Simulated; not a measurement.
# What PBE and r²SCAN cost for Hf2GaSe2

The system is a crystal of composition Hf2GaSe2. A run at the r²SCAN level (5 atoms, 12×12×4 k mesh) needed 3.3 min, on 1 thread of an Intel Xeon at 2.7 GHz.

Cell: 5 atoms, space group P-3m1, edges of 3.655, 3.655 and 10.533 Å, angles of 90°, 90° and 120°, 24.37 Å³ per atom. Single points with forces, stress, bands on a path, DOS, Bader charges and populations, computed with an electronic-structure code. Settings: a 12×12×4 k mesh; no spin polarisation. Each run used 1 thread of an Intel Xeon at 2.7 GHz.

| Method | Basis | Gap (eV) | Pressure (GPa) | Largest force (eV/Å) | Wall time | Notes |
| --- | --- | --- | --- | --- | --- | --- |
| PBE | PAW, 420 eV | none | 0.0 | 0.002 | 2.2 min | also fields on a grid |
| r²SCAN | PAW, 500 eV | none | −1.3 | 0.244 | 3.3 min |  |

No ratio is drawn from the two times, since the runs differ in settings.

The r²SCAN run was launched with `dft run input.yaml --threads 1 --pin off --max-ram 2560MiB --backend cpu --events-out ev --progress --plain --runs-dir out`.

Each time is the wall time of a single run on a shared host, where other jobs can slow it. The times of the program are those of a development build of December 2026. Results belong to these settings; their convergence is not shown here.
